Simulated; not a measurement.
What PBE and CCSD(T) cost for C2H3CuFN

C2H3CuFN has 8 atoms, and is taken here as neutral and with spin multiplicity 1. A run at the CCSD(T)/def2-TZVP level (187 basis functions) took 56 s, on 4 threads of an Arm Neoverse V2, building on an earlier run. Every run below took under a minute.

Neighbour distances include: Cu–F 1.75 Å, Cu–N 1.79 Å, C–N 1.17 Å, C–C 1.45 Å. Single points, computed with an electronic-structure code. Settings: def2-TZVP (187 functions); no search from other starts; started from an earlier run. Hardware for each run: 4 threads of an Arm Neoverse V2.

Method     Energy (hartree)  Correlation energy (hartree)  HOMO–LUMO gap (eV)  Dipole (D)  Wall time  Notes
LDA        −1868.72543       –                             3.59                –           0.80 s
PBE-D4     −1872.78718       –                             3.55                –           1.4 s
r²SCAN-D4  −1873.15163       –                             3.76                9.91        3.3 s      also forces
HSE06-D4   −1872.75970       –                             4.88                –           2.2 s
PBE0-D4    −1872.77407       –                             5.68                –           2.0 s
ωB97M-V    −1873.10405       –                             10.24               –           6.0 s
RPA@PBE    −1872.06371       −1.74941                      –                   –           3.1 s      13 frozen orbitals
CCSD(T)    −1871.64300       −1.22485                      –                   –           56 s       13 frozen orbitals

No ratio to PBE-D4 is drawn for the higher levels, because of different settings or a start from an earlier run.

The CCSD(T) run was launched with:
    dft run in.yaml --threads 4 --pin off --events-out ev --progress --plain --max-ram 3916MiB

Times are wall-clock times, each measured once on a shared host, where other jobs can slow it. The times of the program are those of a development build of December 2026. Results belong to these settings; their convergence is not shown here.
